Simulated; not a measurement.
# Timings for CH4BF2N: r²SCAN and PBE0

CH4BF2N (SMILES CNB(F)F) has 9 atoms, and is taken here as neutral and with spin multiplicity 3, which need not be its ground state. A run at the PBE0/def2-TZVPD level (227 basis functions) needed 30 s, on 1 thread of an Arm Neoverse V1. Every run below took under a minute.

Neighbour distances include: B–F 1.33 Å, C–N 1.45 Å, B–N 1.40 Å, N–H 1.01 Å. Single point, run with an electronic-structure code. Settings: def2-TZVPD (227 functions); unrestricted. PBE0 took 30 s on 1 thread of an Arm Neoverse V1. Result: energy −319.53449 hartree.

Another geometry was used too. Neighbour distances include: B–F 1.33 Å, C–N 1.45 Å, B–N 1.38 Å, N–H 1.01 Å. Single point, run with an electronic-structure code. Settings: def2-SVP (90 functions); unrestricted; no search from other starts. r²SCAN-D4 took 6.6 s on 1 thread of an Arm Neoverse V1. Result: energy −319.30252 hartree.

The PBE0/def2-TZVPD run was launched with `dft run input.yaml --threads 1 --pin off --max-ram 2610MiB --events-out events.jsonl --progress --plain --runs-dir runs`.

Times are wall-clock times, each measured once on a shared host, where other jobs can slow it. The program was a development build of December 2026, and later builds may differ in speed. Unless noted, its times include a search for a lower state from other starts. Results belong to these settings; their convergence is not shown here.
